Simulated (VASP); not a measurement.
# Zn4Te3O at 2 levels of theory: results, times and hardware

The system is a crystal of composition Zn4Te3O. A run at the r²SCAN level (8 atoms, 8×8×4 k mesh) needed 25 min in VASP, with 1 MPI rank on an AMD EPYC (Zen 5).

Cell: 8 atoms, space group P-4m2, edges of 4.147, 4.147 and 11.171 Å, angles of 90°, 24.01 Å³ per atom. Single points with forces and stress, run with VASP 6.6.1. Settings: an 8×8×4 k mesh; no spin polarisation. Hardware for each run: 1 MPI rank on an AMD EPYC (Zen 5).
- PBE (plane waves to 520 eV with PAW (O, Te, Zn)): 5.0 min; gap 0.51 eV, pressure 0.1 GPa, largest force 0.014 eV/Å
- r²SCAN (plane waves to 660 eV with PAW (O, Te, Zn); also fields on a grid): 25 min; gap 1.00 eV, pressure −2.0 GPa, largest force 0.027 eV/Å

No cost ratio is given, since the runs differ in settings. The time of r²SCAN includes a first step with PBE, which took 6.6 min.

Each step of the r²SCAN run was launched with `mpirun -np 1 vasp_std > vasp.out`.

Each time is the wall time of a single run on a host shared with other jobs, which makes it rough. Gaps are read on the k mesh, which can miss the band edges. The results hold for the settings shown, and need not be converged.
